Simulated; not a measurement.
# The cost of calculations on CH2In

CH2In has 4 atoms, and is taken here as neutral and with spin multiplicity 2. A run at the MP2/def2-TZVP level (93 basis functions) finished in 13 s, on 1 thread of an Arm Neoverse V2. Every run below took under a minute.

Neighbour distances: In–C 2.17 Å, In–H 1.73 Å. Single points, computed with an electronic-structure code. Settings: def2-TZVP (93 functions); unrestricted; core potential. Each one ran with 1 thread of an Arm Neoverse V2.
- PBE: 19 s; energy −229.15390 hartree
- r²SCAN: 33 s; energy −229.26055 hartree
- HF: 9.3 s; energy −228.06101 hartree
- B3LYP: 14 s; energy −229.28413 hartree
- ωB97M-V: 55 s; energy −229.13094 hartree
- MP2 (5 frozen orbitals): 13 s; energy −228.42053 hartree, correlation energy −0.35951 hartree

No ratio to PBE is drawn for the higher levels, because of different settings or searches for a lower state. ⟨S²⟩ of the unrestricted determinant reaches 1.55, against 0.75 for a pure spin state.

The MP2 run was launched with `dft run run.yaml --threads 1 --pin off --max-ram 3480MiB --events-out events.jsonl --progress --plain --runs-dir runs`.

Times are wall-clock times, each measured once on a host shared with other jobs, which makes it rough. The program was a development build of December 2026, and later builds may differ in speed. Unless noted, its times include a search for a lower state from other starts. The results hold for the settings shown, and need not be converged.
